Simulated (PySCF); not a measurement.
# C10H10Er at 4 levels of theory: results, times and hardware

C10H10Er has 21 atoms, and is taken here with a charge of +1 and with spin multiplicity 1. A run at the CAM-B3LYP level (223 basis functions) took 30 s in PySCF, on 4 threads of an Arm Neoverse V2, building on an earlier run. Every run below took under a minute.

Neighbour distances: Er–C 2.56 to 2.59 Å, C–C 1.43 Å, C–H 1.10 Å. Single points with forces, run with PySCF 2.14.0. Settings: Er lcecp-1-SVP with ECP57, C def2-SVP, H def2-SVP (223 functions); density fitting; 11 f electrons in the core, outside the multiplicity; started from an earlier run. Each one ran with 4 threads of an Arm Neoverse V2.

| Method | Energy (hartree) | HOMO–LUMO gap (eV) | Wall time |
| --- | --- | --- | --- |
| M06-L | −424.85172 | 3.80 | 37 s |
| r²SCAN | −424.68347 | 3.65 | 38 s |
| CAM-B3LYP | −424.62034 | 7.06 | 30 s |
| ωB97X | −424.79370 | 9.17 | 30 s |

No ratio to M06-L is drawn for CAM-B3LYP or ωB97X, because of a start from an earlier run.

The CAM-B3LYP run was launched with `OMP_NUM_THREADS=4 python run.py`.

Each time is the wall time of a single run on a host shared with other jobs, which makes it rough. Results belong to these settings; their convergence is not shown here.
